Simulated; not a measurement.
# How long does B97 take for BeF2?

BeF2 has 3 atoms, and is taken here with a charge of +1 and with spin multiplicity 4, which need not be its ground state. A run at the B97/ANO-RCC-VTZP level (90 basis functions) needed 21 s, on 4 threads of an Arm Neoverse N1.

Neighbour distances at the start: Be–F 1.44 Å. Geometry optimisation, run with an electronic-structure code. Settings: def2-TZVP (81 functions); unrestricted; no search from other starts. r²SCAN-D4 took 2.4 min on 4 threads of an Arm Neoverse N1. Result: energy −213.83601 hartree.

The geometry is the same as at the start above. Single point with forces, computed with an electronic-structure code. Settings: ANO-RCC-VTZP (90 functions); unrestricted; no search from other starts. B97 took 21 s on 4 threads of an Arm Neoverse N1. Result: energy −213.91554 hartree.

The B97/ANO-RCC-VTZP run was launched with `dft run in.yaml --threads 4 --pin off --events-out ev --progress --plain --max-ram 3916MiB`.

Each time is the wall time of a single run on a host shared with other jobs, which makes it rough. The times of the program are those of a development build of December 2026. Results belong to these settings; their convergence is not shown here.
